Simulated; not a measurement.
# What PBE and CCSD(T) cost for SiH4OCl3F

SiH4OCl3F has 10 atoms, and is taken here as neutral and with spin multiplicity 1. A run at the CCSD(T)/def2-TZVPP level (286 basis functions) took 4.2 min, on 8 threads of an Arm Neoverse V1.

Neighbour distances include: Si–Cl 2.01 to 2.02 Å, Si–O 1.64 Å, F–H 0.93 Å, O–H 0.96 Å. No bond of normal length joins SiHOCl3, H2 and HF, which come within 1.75 Å. The geometry need not be a minimum. Single points, computed with an electronic-structure code. Hardware for each run: 8 threads of an Arm Neoverse V1.

| Method | Basis | Energy (hartree) | Correlation energy (hartree) | HOMO–LUMO gap (eV) | Wall time | Notes |
| --- | --- | --- | --- | --- | --- | --- |
| BLYP-D4 | def2-TZVPP (286 functions) | −1847.87693 | – | – | 1.9 s |  |
| PBE-D4 | def2-TZVPP (286 functions) | −1847.01282 | – | – | 1.6 s |  |
| B97M-V | def2-TZVPP (286 functions) | −1847.40669 | – | – | 8.0 s |  |
| r²SCAN-D4 | def2-TZVPP (286 functions) | −1847.70762 | – | – | 3.7 s |  |
| HF | STO-3G (50 functions) | −1823.63633 | – | – | 0.15 s |  |
| B3LYP-D4 | def2-TZVPP (286 functions) | −1847.97979 | – | – | 2.7 s |  |
| PBE0-D4 | def2-TZVPP (286 functions) | −1847.15295 | – | 9.26 | 3.3 s |  |
| ωB97M-V | def2-TZVPP (286 functions) | −1847.76006 | – | – | 7.5 s |  |
| PBE-QIDH | def2-TZVPP (286 functions) | −1846.79749 | – | – | 4.7 s | 22 frozen orbitals |
| MP2 | def2-QZVPP (514 functions) | −1845.78603 | −1.34126 | – | 16 s | 22 frozen orbitals |
| RPA@PBE | def2-TZVPP (286 functions) | −1846.25907 | −1.94483 | – | 4.5 s | 22 frozen orbitals |
| CCSD(T) | def2-TZVPP (286 functions) | −1845.71643 | −1.32783 | – | 4.2 min | 22 frozen orbitals |

With matching settings and hardware, PBE-QIDH/def2-TZVPP took about 2.9 times as long as PBE-D4/def2-TZVPP, RPA@PBE/def2-TZVPP about 2.8 times and CCSD(T)/def2-TZVPP about 160 times. No ratio to PBE-D4/def2-TZVPP is drawn for MP2/def2-QZVPP, since the runs differ in settings.

The CCSD(T)/def2-TZVPP run was launched with `dft run in.yaml --threads 8 --pin off --events-out ev --progress --plain --max-ram 19148MiB`.

Times are wall-clock times, each measured once on a host shared with other jobs, which makes it rough. The program was a development build of December 2026, and later builds may differ in speed. Unless noted, its times include a search for a lower state from other starts. The results hold for the settings shown, and need not be converged.
